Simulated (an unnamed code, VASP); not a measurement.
# What r²SCAN cost for RbInBr4

The system is a crystal of composition RbInBr4. A relaxation of cell and atoms at the r²SCAN+rVV10 level (6 atoms, 4×4×4 k mesh) needed 47 min in VASP, with 1 MPI rank on an Intel Xeon.

Starting cell: 6 atoms, space group P4/mmm, edges of 5.396, 5.396 and 8.364 Å, angles of 90°, 40.59 Å³ per atom. Relaxation of cell and atoms, run with VASP 6.6.1. Settings: plane waves to 550 eV with PAW (Br, In_d, Rb_sv); a 4×4×4 k mesh; no spin polarisation. r²SCAN+rVV10 took 47 min with 1 MPI rank on an Intel Xeon. Result: relaxed volume 40.66 Å³/atom, gap 1.08 eV.

The time of r²SCAN+rVV10 includes a first relaxation with PBE, which took 12 min.

Starting cell: 6 atoms, space group P4/mmm, edges of 5.108, 5.108 and 8.787 Å, angles of 90°, 38.20 Å³ per atom. Relaxation of cell and atoms, run with the unnamed code. Settings: plane waves to 420 eV with PAW; a 4×4×4 k mesh; no spin polarisation; PBEsol. Result: relaxed volume 40.59 Å³/atom, gap 0.51 eV.

Each step of the r²SCAN+rVV10 run was launched with `mpirun -np 1 vasp_std > vasp.out`.

Times are wall-clock times, each measured once on a shared host, where other jobs can slow it. The unnamed code was a development build of December 2026. Gaps are read on the k mesh, which can miss the band edges. The results hold for the settings shown, and need not be converged.
